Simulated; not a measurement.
# AlSiH3O4Cl2: results and run times by method

AlSiH3O4Cl2 (SMILES [OH][Al]([OH])[O][Si](O)(Cl)Cl) has 11 atoms, and is taken here as neutral and with spin multiplicity 1. A run at the CCSD(T)/def2-SVP level (143 basis functions) needed 17 s, on 2 threads of an Intel Xeon 6975P-C (Granite Rapids). Every run below took under a minute.

Neighbour distances: Si–Cl 2.04 to 2.05 Å, Si–O 1.63 to 1.64 Å, Al–O 1.68 to 1.70 Å, O–H 0.96 to 0.98 Å. Single points, run with an electronic-structure code. Each one ran with 2 threads of an Intel Xeon 6975P-C (Granite Rapids).

| Method | Basis | Energy (hartree) | Correlation energy (hartree) | Wall time | Notes |
| --- | --- | --- | --- | --- | --- |
| MP2 | def2-TZVPP (334 functions) | −1753.17341 | −1.51495 | 11 s | 24 frozen orbitals |
| CCSD(T) | def2-SVP (143 functions) | −1751.96680 | −1.21552 | 17 s | 24 frozen orbitals |

No cost ratio is given, since the runs differ in settings.

Another geometry was used too. Neighbour distances: Si–Cl 1.99 to 2.01 Å, Si–O 1.61 to 1.62 Å, Al–O 1.65 to 1.68 Å, O–H 0.95 to 0.96 Å. Single point, run with an electronic-structure code. Settings: def2-SVP (143 functions); no search from other starts. r²SCAN-D4 took 2.1 s on 2 threads of an Intel Xeon 6975P-C (Granite Rapids). Result: energy −1754.46228 hartree, HOMO–LUMO gap 6.97 eV.

The CCSD(T)/def2-SVP run was launched with `dft run input.yaml --threads 2 --pin off --max-ram 6090MiB --events-out events.jsonl --progress --plain --runs-dir runs`.

Each time is the wall time of a single run on a shared host, where other jobs can slow it. The program was a development build of December 2026, and later builds may differ in speed. Unless noted, its times include a search for a lower state from other starts. The results hold for the settings shown, and need not be converged.
